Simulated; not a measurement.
# What PBE and CCSDT(Q) cost for GeSiHF

GeSiHF has 4 atoms, and is taken here with a charge of +1 and with spin multiplicity 2. A run at the CCSDT(Q)/cc-pVDZ level (64 basis functions) took 2.2 min, on 1 thread of an Arm Neoverse V1.

Neighbour distances: Ge–Si 2.27 Å, Si–F 1.60 Å, Si–H 1.49 Å. Single points, run with an electronic-structure code. Each one ran with 1 thread of an Arm Neoverse V1.

| Method | Basis | Energy (hartree) | Correlation energy (hartree) | Wall time | Notes |
| --- | --- | --- | --- | --- | --- |
| BLYP | cc-pVDZ (64 functions) | −2466.65960 | – | 7.0 s | unrestricted |
| PBE | cc-pVDZ (64 functions) | −2466.04316 | – | 7.5 s | unrestricted |
| r²SCAN | cc-pVDZ (64 functions) | −2466.51298 | – | 28 s | unrestricted; also forces |
| HF | cc-pVDZ (64 functions) | −2464.01480 | – | 6.0 s | unrestricted |
| B3LYP | cc-pVDZ (64 functions) | −2466.66409 | – | 4.4 s | unrestricted |
| r²SCANh | cc-pVDZ (64 functions) | −2466.49782 | – | 12 s | unrestricted |
| ωB97M-V | cc-pVDZ (64 functions) | −2466.44431 | – | 23 s | unrestricted; also forces |
| B2PLYP | cc-pVDZ (64 functions) | −2465.98743 | – | 7.5 s | 20 frozen orbitals; unrestricted |
| MP2 | cc-pVDZ (64 functions) | −2464.34644 | −0.33400 | 12 s | 15 frozen orbitals; restricted open-shell |
| RPA@PBE | cc-pVDZ (64 functions) | −2464.51015 | −0.53767 | 12 s | 20 frozen orbitals; unrestricted |
| FIC-NEVPT4(SD)(5,6) | STO-3G (33 functions) | −2435.84408 | – | 7.0 s | frozen core; restricted open-shell; density fitting |
| CCSD(T) | cc-pVDZ (64 functions) | −2464.38549 | −0.37069 | 32 s | 15 frozen orbitals; unrestricted |
| CCSDT(Q) | cc-pVDZ (64 functions) | −2464.37021 | −0.35541 | 2.2 min | 20 frozen orbitals; unrestricted |

No ratio to PBE/cc-pVDZ is drawn for the higher levels, because of different settings or searches for a lower state.

The CCSDT(Q)/cc-pVDZ run was launched with `dft run in.yaml --threads 1 --pin off --events-out ev --progress --plain --max-ram 2393MiB`.

Each time is the wall time of a single run on a shared host, where other jobs can slow it. The times of the program are those of a development build of December 2026. Unless noted, its times include a search for a lower state from other starts. The results hold for the settings shown, and need not be converged.
